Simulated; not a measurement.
C9H10O3Ru at 7 levels of theory: results, times and hardware

C9H10O3Ru has 23 atoms, and is taken here as neutral and with spin multiplicity 1. A run at the MP2/def2-SVP level (249 basis functions) took 10 s, on 4 threads of an Arm Neoverse V1, building on an earlier run. Every run below took under a minute.

Neighbour distances: Ru–C 1.91 to 2.22 Å, C–O 1.16 Å, C–C 1.44 to 1.51 Å, C–H 1.10 to 1.11 Å. Single points, computed with an electronic-structure code. Settings: no search from other starts. Each run used 4 threads of an Arm Neoverse V1.

Method      Basis                      Energy (hartree)  Correlation energy (hartree)  HOMO–LUMO gap (eV)  Dipole (D)  Wall time  Notes
PBE-D4      def2-TZVP (472 functions)  −669.29420        –                             3.89                –           13 s       core potential; started from an earlier run
r²SCAN-D4   def2-TZVP (472 functions)  −669.65546        –                             4.20                –           23 s       core potential; started from an earlier run
HF          STO-3G (97 functions)      −4961.73027       –                             11.79               –           1.6 s
B3LYP-D4    def2-TZVP (472 functions)  −669.96556        –                             5.34                –           26 s       core potential; started from an earlier run
PBE0-D4     def2-TZVP (472 functions)  −669.24134        –                             5.77                3.38        42 s       core potential; started from an earlier run; also forces
r²SCAN0-D4  def2-TZVP (472 functions)  −669.49250        –                             5.99                –           36 s       core potential; started from an earlier run
MP2         def2-SVP (249 functions)   −667.21217        −2.31942                      –                   –           10 s       12 frozen orbitals; core potential; started from an earlier run

No ratio to PBE-D4/def2-TZVP is drawn for the higher levels, because of different settings or a start from an earlier run.

The MP2/def2-SVP run was launched with:
    dft run in.yaml --threads 4 --pin off --events-out ev --progress --plain --max-ram 6963MiB

Times are wall-clock times, each measured once on a shared host, where other jobs can slow it. The program was a development build of December 2026, and later builds may differ in speed. The results hold for the settings shown, and need not be converged.
